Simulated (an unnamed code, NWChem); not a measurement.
# What CCSD(T) cost for C2H8GeS

C2H8GeS (SMILES C[S][GeH2][CH3]) has 12 atoms, and is taken here as neutral and with spin multiplicity 1. A run at the CCSD(T)/def2-TZVPP level (264 basis functions) finished in 73 s in the unnamed code, on 4 threads of an AMD EPYC 9R45 (Zen 5).

Neighbour distances include: Ge–S 2.22 Å, Ge–C 1.95 Å, C–S 1.81 Å, Ge–H 1.54 Å. Single points, computed with the unnamed code. Each run used 4 threads of an AMD EPYC 9R45 (Zen 5).

| Method | Basis | Energy (hartree) | Correlation energy (hartree) | HOMO–LUMO gap (eV) | Dipole (D) | Wall time | Notes |
| --- | --- | --- | --- | --- | --- | --- | --- |
| LDA | def2-TZVPP (264 functions) | −2550.96690 | – | 4.85 | – | 0.65 s |  |
| BLYP-D4 | def2-TZVPP (264 functions) | −2556.30154 | – | 4.92 | – | 0.95 s |  |
| B97M-V | def2-TZVPP (264 functions) | −2555.80433 | – | 5.58 | – | 3.4 s |  |
| r²SCAN-D4 | def2-TZVPP (264 functions) | −2556.20316 | – | 5.55 | 1.94 | 2.0 s | also forces |
| HSE06-D4 | def2-TZVPP (264 functions) | −2555.78155 | – | 6.33 | – | 1.7 s |  |
| PBE0-D4 | def2-TZVPP (264 functions) | −2555.79450 | – | 7.10 | – | 1.6 s |  |
| ωB97X-V | def2-TZVPP (264 functions) | −2556.01750 | – | 11.49 | – | 3.5 s |  |
| PBE-QIDH | def2-TZVPP (264 functions) | −2555.36598 | – | – | – | 2.7 s | 16 frozen orbitals |
| MP2 | def2-QZVPP (513 functions) | −2554.51704 | −1.10101 | – | – | 12 s | 16 frozen orbitals |
| RPA@PBE | def2-TZVPP (264 functions) | −2554.63932 | −1.34089 | – | – | 2.3 s | 16 frozen orbitals |
| CCSD(T) | def2-TZVPP (264 functions) | −2554.24106 | −0.88208 | – | – | 73 s | 16 frozen orbitals |

On like hardware and at like settings, PBE-QIDH/def2-TZVPP took about 0.80 times as long as B97M-V/def2-TZVPP, RPA@PBE/def2-TZVPP about 0.68 times and CCSD(T)/def2-TZVPP about 22 times. A ratio under one can come from fewer iterations or a quieter host. No ratio to B97M-V/def2-TZVPP is drawn for MP2/def2-QZVPP, since the runs differ in settings.

The geometry is the same as above. Single points with forces, computed with NWChem 7.3.0. Each run used 1 thread of an Intel Xeon 6975P-C (Granite Rapids).

| Method | Basis | Energy (hartree) | HOMO–LUMO gap (eV) | Dipole (D) |
| --- | --- | --- | --- | --- |
| PBE | STO-3G (45 functions) | −2526.26460 | 5.90 | 0.90 |
| HF | def2-SVP (118 functions) | −2552.86512 | – | – |
| PBE0 | def2-SVP (118 functions) | −2555.29477 | – | 1.96 |

No ratio to PBE/STO-3G is drawn for PBE0/def2-SVP, since the runs differ in settings.

The CCSD(T)/def2-TZVPP run was launched with `dft run in.yaml --threads 4 --pin off --events-out ev --progress --plain --max-ram 10444MiB`.

Each time is the wall time of a single run on a host shared with other jobs, which makes it rough. The times of the unnamed code are those of a development build of December 2026. Unless noted, its times include a search for a lower state from other starts. The results hold for the settings shown, and need not be converged.
